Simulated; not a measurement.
# The cost of calculations on CH3F3Ge

CH3F3Ge (SMILES [F][GeH2][CH](F)F) has 8 atoms, and is taken here as neutral and with spin multiplicity 1. A run at the CCSD(T)/def2-SVP level (103 basis functions) finished in 6.9 s, on 2 threads of an Intel Xeon 6975P-C (Granite Rapids). Every run below took under ten seconds.

Neighbour distances include: Ge–F 1.76 Å, Ge–C 2.00 Å, C–F 1.37 Å, Ge–H 1.55 Å. Single points, computed with an electronic-structure code. Hardware for each run: 2 threads of an Intel Xeon 6975P-C (Granite Rapids).

| Method | Basis | Energy (hartree) | Correlation energy (hartree) | Wall time | Notes |
| --- | --- | --- | --- | --- | --- |
| MP2 | def2-TZVPP (214 functions) | −2414.63094 | −1.16782 | 3.0 s | 13 frozen orbitals |
| CCSD(T) | def2-SVP (103 functions) | −2413.72779 | −0.95625 | 6.9 s | 13 frozen orbitals |

No ratio is drawn from the two times, since the runs differ in settings.

Another geometry was used too. Neighbour distances include: Ge–F 1.75 Å, Ge–C 2.02 Å, C–F 1.36 Å, Ge–H 1.50 Å. Single point, run with an electronic-structure code. Settings: def2-SVP (103 functions); no search from other starts. r²SCAN-D4 took 0.92 s on 2 threads of an Intel Xeon 6975P-C (Granite Rapids). Result: energy −2415.77129 hartree, HOMO–LUMO gap 6.43 eV.

The CCSD(T)/def2-SVP run was launched with `dft run input.yaml --threads 2 --pin off --max-ram 4350MiB --events-out events.jsonl --progress --plain --runs-dir runs`.

Times are wall-clock times, each measured once on a host shared with other jobs, which makes it rough. The program was a development build of December 2026, and later builds may differ in speed. Unless noted, its times include a search for a lower state from other starts. The results hold for the settings shown, and need not be converged.
